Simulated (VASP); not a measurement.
What PBE and r²SCAN cost for MgCe

The system is a crystal of composition MgCe. A run at the r²SCAN level (2 atoms, 10×10×10 k mesh) finished in 1.9 min in VASP, with 1 MPI rank on an Intel Xeon Platinum 8488C (Sapphire Rapids). Every run below took under five minutes.

Cell: 2 atoms, space group Pm-3m, edges of 3.839 Å, angles of 90°, 28.28 Å³ per atom. Single points, run with VASP 6.6.1. Settings: plane waves to 520 eV with PAW (Ce, Mg); a 10×10×10 k mesh; no spin polarisation.

Method  Gap (eV)  Pressure (GPa)  Wall time  Hardware                                                 Notes
PBE     none      −0.6            28 s       1 MPI rank, Intel Xeon 6975P-C (Granite Rapids)          also field gradients
r²SCAN  none      −1.0            1.9 min    1 MPI rank, Intel Xeon Platinum 8488C (Sapphire Rapids)  also populations

No cost ratio is given, since the runs differ in hardware and settings. The time of r²SCAN includes a first step with PBE, which took 22 s.

Each step of the r²SCAN run was launched with:
    mpirun -np 1 vasp_std > vasp.out

Times are wall-clock times, each measured once on a shared host, where other jobs can slow it. The results hold for the settings shown, and need not be converged.
